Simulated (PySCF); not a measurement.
# How long does B3LYP take for C7H11EuO2?

C7H11EuO2 has 21 atoms, and is taken here with a charge of −1 and with spin multiplicity 1. A run at the B3LYP level (212 basis functions) needed 21 s in PySCF, on 4 threads of an Arm Neoverse V1, building on an earlier run. Every run below took under a minute.

Neighbour distances include: Eu–O 2.26 Å, Eu–C 2.96 to 2.97 Å, C–O 1.35 Å, C–C 1.41 to 1.42 Å. Single points with forces, run with PySCF 2.14.0. Settings: Eu lcecp-0-SVP with ECP53, C def2-SVP, H def2-SVP, O def2-SVP (212 functions); density fitting; 7 f electrons in the core, outside the multiplicity; started from an earlier run. Each one ran with 4 threads of an Arm Neoverse V1.

| Method | Energy (hartree) | HOMO–LUMO gap (eV) | Wall time |
| --- | --- | --- | --- |
| B3LYP | −453.02288 | 4.47 | 21 s |
| ωB97X | −452.90534 | 8.53 | 29 s |

No ratio is drawn from the two times, because of a start from an earlier run.

The B3LYP run was launched with `OMP_NUM_THREADS=4 python run.py`.

Each time is the wall time of a single run on a host shared with other jobs, which makes it rough. Results belong to these settings; their convergence is not shown here.
